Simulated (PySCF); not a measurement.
# Timings for C6H6N2: B97-D and PBE0

C6H6N2 (SMILES C#CCn1cccn1) has 14 atoms, and is taken here as neutral and with spin multiplicity 1. An NMR calculation at the PBE0/pcSseg-1 level (166 basis functions) took 31 s in PySCF, on 1 thread of an Arm Neoverse N1. Every run below took under five minutes.

Neighbour distances: N–N 1.33 Å, C–N 1.32 to 1.44 Å, C–C 1.20 to 1.45 Å, C–H 1.05 to 1.10 Å. NMR calculations, run with PySCF 2.14.0 (with in-house routines). Settings: density fitting. Hardware for each run: 1 thread of an Arm Neoverse N1.
- B97-D (Sadlej pVTZ, 246 functions): 1.9 min; mean C shielding 99.2 ppm, mean H shielding 26.16 ppm, HOMO–LUMO gap 5.23 eV
- PBE0 (pcSseg-1, 166 functions; also field gradients): 31 s; mean C shielding 87.5 ppm, mean H shielding 26.08 ppm, HOMO–LUMO gap 7.48 eV

No cost ratio is given, since the runs differ in settings.

Each time is the wall time of a single run on a host shared with other jobs, which makes it rough. The results hold for the settings shown, and need not be converged.
